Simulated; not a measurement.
# La3YO6: results and run times by method

The system is a crystal of composition La3YO6. A run at the r²SCAN level (10 atoms, 6×6×6 k mesh) took 51 s, on 4 threads of an Intel Xeon 6975P-C (Granite Rapids).

Cell: 10 atoms, space group R3, edges of 6.298 Å, angles of 58.3°, 16.99 Å³ per atom. Single points, computed with an electronic-structure code. Settings: a 6×6×6 k mesh; no spin polarisation. Each run used 4 threads of an Intel Xeon 6975P-C (Granite Rapids).
- PBE (plane waves to 420 eV with PAW; started from an earlier run; also analysis of states): 6.4 s; gap 3.93 eV
- r²SCAN (plane waves to 500 eV with PAW; also forces, stress, bands on a path, DOS, Bader charges, populations and fields on a grid): 51 s; gap 4.41 eV, pressure −1.4 GPa, largest force 0.069 eV/Å

No ratio is drawn from the two times, since the runs differ in settings.

The r²SCAN run was launched with `dft run input.yaml --threads 4 --pin off --max-ram 8192MiB --backend cpu --events-out ev --progress --plain --runs-dir out`.

Each time is the wall time of a single run on a shared host, where other jobs can slow it. The times of the program are those of a development build of December 2026. Gaps are read on the k mesh, which can miss the band edges. Results belong to these settings; their convergence is not shown here.
